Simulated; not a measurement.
# GaSi2H2OCl at 2 levels of theory: results, times and hardware

GaSi2H2OCl has 7 atoms, and is taken here as neutral and with spin multiplicity 1. A run at the r²SCAN-D4/def2-SVP level (110 basis functions) finished in 1.6 s, on 2 threads of an Intel Xeon 6975P-C (Granite Rapids). Every run below took under ten seconds.

Neighbour distances include: Ga–Cl 2.09 Å, Ga–Si 2.42 Å, Ga–O 2.00 Å, Si–Si 2.37 Å. Single points, run with an electronic-structure code. Hardware for each run: 2 threads of an Intel Xeon 6975P-C (Granite Rapids).
- r²SCAN-D4 (def2-SVP, 110 functions; no search from other starts): 1.6 s; energy −3039.73673 hartree, HOMO–LUMO gap 1.35 eV
- HF (STO-3G, 52 functions): 0.26 s; energy −3001.69301 hartree

No cost ratio is given, since the runs differ in settings.

The r²SCAN-D4/def2-SVP run was launched with `dft run input.yaml --threads 2 --pin off --max-ram 4350MiB --events-out events.jsonl --progress --plain --runs-dir runs`.

Times are wall-clock times, each measured once on a shared host, where other jobs can slow it. The times of the program are those of a development build of December 2026. Unless noted, its times include a search for a lower state from other starts. The results hold for the settings shown, and need not be converged.
